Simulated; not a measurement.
# What PBE and CCSD(T) cost for Li5Sn

Li5Sn has 6 atoms, and is taken here with a charge of −1 and with spin multiplicity 5, which need not be its ground state. A run at the CCSD(T)/def2-TZVPPD level (166 basis functions) finished in 7.2 min, on 4 threads of an Arm Neoverse V1, building on an earlier run. Every run below took under ten minutes.

Neighbour distances: Li–Sn 2.71 to 2.95 Å, Li–Li 2.80 to 3.19 Å. Single points, computed with an electronic-structure code. Settings: unrestricted; no search from other starts. Each run used 4 threads of an Arm Neoverse V1.

| Method | Basis | Energy (hartree) | Correlation energy (hartree) | Wall time | Notes |
| --- | --- | --- | --- | --- | --- |
| PBE-D4 | def2-TZVPD (141 functions) | −251.83303 | – | 2.3 s | core potential; started from an earlier run |
| revPBE-D4 | def2-TZVPD (141 functions) | −251.99547 | – | 2.4 s | core potential; started from an earlier run |
| B97M-V | def2-TZVPD (141 functions) | −252.04362 | – | 13 s | core potential; started from an earlier run |
| r²SCAN-D4 | def2-TZVPD (141 functions) | −252.00235 | – | 6.5 s | core potential; started from an earlier run |
| HF | STO-3G (52 functions) | −6000.01971 | – | 0.55 s |  |
| CAM-B3LYP-D4 | def2-TZVPD (141 functions) | −251.83990 | – | 8.0 s | core potential; started from an earlier run |
| PBE0-D4 | def2-TZVPD (141 functions) | −251.86148 | – | 3.6 s | core potential; started from an earlier run |
| r²SCAN0-D4 | def2-TZVPD (141 functions) | −251.97286 | – | 7.5 s | core potential; started from an earlier run |
| PBE-QIDH | def2-TZVPD (141 functions) | −251.66839 | – | 6.0 s | 4 frozen orbitals; core potential; started from an earlier run |
| MP2 | def2-TZVPD (141 functions) | −251.15479 | −0.51177 | 2.0 s | 4 frozen orbitals; core potential; started from an earlier run |
| RPA@PBE | def2-TZVPD (141 functions) | −251.49368 | −0.88540 | 4.7 s | 4 frozen orbitals; core potential; started from an earlier run |
| CCSD(T) | def2-TZVPPD (166 functions) | −251.20979 | −0.56448 | 7.2 min | 4 frozen orbitals; core potential; started from an earlier run |

No ratio to PBE-D4/def2-TZVPD is drawn for the higher levels, because of different settings or a start from an earlier run. The highest filled level lies above zero in at least one run, where the extra charge is then held only by the finite basis.

The CCSD(T)/def2-TZVPPD run was launched with `dft run in.yaml --threads 4 --pin off --events-out ev --progress --plain --max-ram 3916MiB`.

Times are wall-clock times, each measured once on a shared host, where other jobs can slow it. The times of the program are those of a development build of December 2026. The results hold for the settings shown, and need not be converged.
